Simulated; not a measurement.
# The cost of calculations on MgAg6

MgAg6 has 7 atoms, and is taken here with a charge of +1 and with spin multiplicity 2. A run at the RPA@PBE/def2-TZVP level (272 basis functions) finished in 52 s, on 4 threads of an Arm Neoverse V1, building on an earlier run.

Neighbour distances: Ag–Ag 2.66 to 2.91 Å, Mg–Ag 2.68 Å. Single points, run with an electronic-structure code. Settings: def2-TZVP (272 functions); unrestricted; no search from other starts; core potential; started from an earlier run. Each one ran with 4 threads of an Arm Neoverse V1.

| Method | Energy (hartree) | Correlation energy (hartree) | Wall time | Notes |
| --- | --- | --- | --- | --- |
| PBE-D4 | −1081.96919 | – | 17 s | also forces |
| B97M-V | −1081.90142 | – | 65 s |  |
| r²SCAN-D4 | −1082.26885 | – | 45 s |  |
| BHLYP-D4 | −1081.40732 | – | 29 s |  |
| LC-ωPBE | −1081.97280 | – | 64 s |  |
| PBE0-D4 | −1081.85475 | – | 29 s |  |
| MP2 | −1079.35521 | −3.13959 | 46 s | 1 frozen orbital |
| RPA@PBE | −1080.15600 | −4.09861 | 52 s | 1 frozen orbital |

No ratio to PBE-D4 is drawn for the higher levels, since the runs differ in settings. ⟨S²⟩ of the unrestricted determinant reaches 0.96, against 0.75 for a pure spin state.

The RPA@PBE run was launched with `dft run in.yaml --threads 4 --pin off --events-out ev --progress --plain --max-ram 4787MiB`.

Each time is the wall time of a single run on a host shared with other jobs, which makes it rough. The program was a development build of December 2026, and later builds may differ in speed. Results belong to these settings; their convergence is not shown here.
